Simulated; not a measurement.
# CoHO2: results and run times by method

CoHO2 has 4 atoms, and is taken here as neutral and with spin multiplicity 5, which need not be its ground state. A run at the RPA@PBE/def2-SVP level (64 basis functions) took 14 s, on 1 thread of an AMD EPYC 7R13 (Zen 3).

Neighbour distances: Co–O 1.60 to 1.71 Å, Co–H 1.46 Å. Single points, computed with an electronic-structure code. Settings: def2-SVP (64 functions); unrestricted. Each one ran with 1 thread of an AMD EPYC 7R13 (Zen 3).

| Method | Energy (hartree) | Correlation energy (hartree) | Dipole (D) | Wall time | Notes |
| --- | --- | --- | --- | --- | --- |
| PBE | −1533.00789 | – | – | 13 s |  |
| r²SCAN | −1533.30345 | – | 0.17 | 31 s | also forces |
| HF | −1531.20229 | – | – | 23 s |  |
| B3LYP | −1533.39671 | – | – | 8.5 s |  |
| r²SCANh | −1533.25768 | – | – | 15 s |  |
| ωB97M-V | −1533.21035 | – | 0.28 | 28 s | also forces |
| B2PLYP | −1532.89591 | – | – | 27 s | 11 frozen orbitals |
| RPA@PBE | −1532.04434 | −1.11663 | – | 14 s | 11 frozen orbitals |

No ratio to PBE is drawn for the higher levels, because of different settings or searches for a lower state. ⟨S²⟩ of the unrestricted determinant reaches 6.59, against 6.00 for a pure spin state.

The RPA@PBE run was launched with `dft run in.yaml --threads 1 --pin off --events-out ev --progress --plain --max-ram 4096MiB --backend cpu`.

Times are wall-clock times, each measured once on a host shared with other jobs, which makes it rough. The program was a development build of December 2026, and later builds may differ in speed. Unless noted, its times include a search for a lower state from other starts. The results hold for the settings shown, and need not be converged.
